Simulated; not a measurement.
# What PBE and PBE0 cost for C2H3AsCoNO3

C2H3AsCoNO3 has 11 atoms, and is taken here with a charge of +1 and with spin multiplicity 2. A run at the PBE0-D4/def2-TZVP level (297 basis functions) took 51 s, on 4 threads of an Arm Neoverse V1. Every run below took under a minute.

Neighbour distances include: Co–As 2.29 Å, Co–N 1.64 Å, Co–C 1.77 Å, N–O 1.16 Å. Single points, computed with an electronic-structure code. Settings: def2-TZVP (297 functions); unrestricted; no search from other starts. Hardware for each run: 4 threads of an Arm Neoverse V1.
- PBE-D4 (started from an earlier run): 32 s; energy −3976.09139 hartree
- r²SCAN-D4 (started from an earlier run): 55 s; energy −3976.80693 hartree
- PBE0-D4: 51 s; energy −3976.05641 hartree

No ratio to PBE-D4 is drawn for r²SCAN-D4 or PBE0-D4, because of different settings or a start from an earlier run. ⟨S²⟩ of the unrestricted determinant reaches 1.03, against 0.75 for a pure spin state.

The PBE0-D4 run was launched with `dft run in.yaml --threads 4 --pin off --events-out ev --progress --plain --max-ram 4787MiB`.

Each time is the wall time of a single run on a shared host, where other jobs can slow it. The times of the program are those of a development build of December 2026. The results hold for the settings shown, and need not be converged.
